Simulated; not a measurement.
# W36S71 at 3 levels of theory: results, times and hardware

The system is a supercell of composition W36S71. A run at the r²SCAN level (107 atoms, 1×1×1 k mesh) finished in 3.9 min, on 16 threads of an Intel Xeon Platinum 8375C (Ice Lake). Every run below took under five minutes.

Cell: 107 atoms, edges of 18.918, 18.918 and 30.080 Å, angles of 90°, 90° and 120°, 87.13 Å³ per atom. Single points with analysis of states, run with an electronic-structure code. Settings: no spin polarisation.

| Method | Basis | k mesh | Gap (eV) | Wall time | Hardware |
| --- | --- | --- | --- | --- | --- |
| LDA | PAW, 420 eV | 1×1×1 | 1.36 | 2.3 min | 16 threads, Intel Xeon Platinum 8375C (Ice Lake) |
| PBE | PAW, 420 eV | 2×2×1 | 1.38 | 4.4 min | 8 threads, Intel Xeon Platinum 8375C (Ice Lake) |
| r²SCAN | PAW, 500 eV | 1×1×1 | 1.52 | 3.9 min | 16 threads, Intel Xeon Platinum 8375C (Ice Lake) |

No ratio to PBE is drawn for r²SCAN, since the runs differ in hardware and settings.

The r²SCAN run was launched with `dft run input.yaml --threads 16 --pin off --max-ram 65536MiB --backend cpu --events-out ev --progress --plain --runs-dir out`.

Times are wall-clock times, each measured once on a host shared with other jobs, which makes it rough. The program was a development build of December 2026, and later builds may differ in speed. Gaps lie between the cell's highest filled and lowest empty level on the k mesh. Results belong to these settings; their convergence is not shown here.
